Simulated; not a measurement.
# Timings for CH6F3GeNSi: r²SCAN, CCSD(T) and more

CH6F3GeNSi (SMILES N[SiH]([GeH3])C(F)(F)F) has 13 atoms, and is taken here as neutral and with spin multiplicity 1. A run at the CCSD(T)/def2-SVP level (150 basis functions) took 30 s, on 2 threads of an Intel Xeon 6975P-C (Granite Rapids). Every run below took under a minute.

Neighbour distances include: Ge–Si 2.37 Å, Si–N 1.72 Å, Si–C 1.94 Å, C–F 1.35 to 1.36 Å. Single points, run with an electronic-structure code. Hardware for each run: 2 threads of an Intel Xeon 6975P-C (Granite Rapids).
- MP2 (def2-TZVPP, 329 functions; 19 frozen orbitals): 15 s; energy −2760.14556 hartree, correlation energy −1.50005 hartree
- CCSD(T) (def2-SVP, 150 functions; 19 frozen orbitals): 30 s; energy −2759.04022 hartree, correlation energy −1.25399 hartree

No cost ratio is given, since the runs differ in settings.

Another geometry was used too. Neighbour distances include: Ge–Si 2.33 Å, Si–N 1.71 Å, Si–C 1.94 Å, C–F 1.35 to 1.36 Å. Single point, computed with an electronic-structure code. Settings: def2-SVP (150 functions); no search from other starts. r²SCAN-D4 took 2.0 s on 2 threads of an Intel Xeon 6975P-C (Granite Rapids). Result: energy −2761.65148 hartree, HOMO–LUMO gap 5.79 eV.

The CCSD(T)/def2-SVP run was launched with `dft run input.yaml --threads 2 --pin off --max-ram 5220MiB --events-out events.jsonl --progress --plain --runs-dir runs`.

Each time is the wall time of a single run on a shared host, where other jobs can slow it. The program was a development build of December 2026, and later builds may differ in speed. Unless noted, its times include a search for a lower state from other starts. Results belong to these settings; their convergence is not shown here.
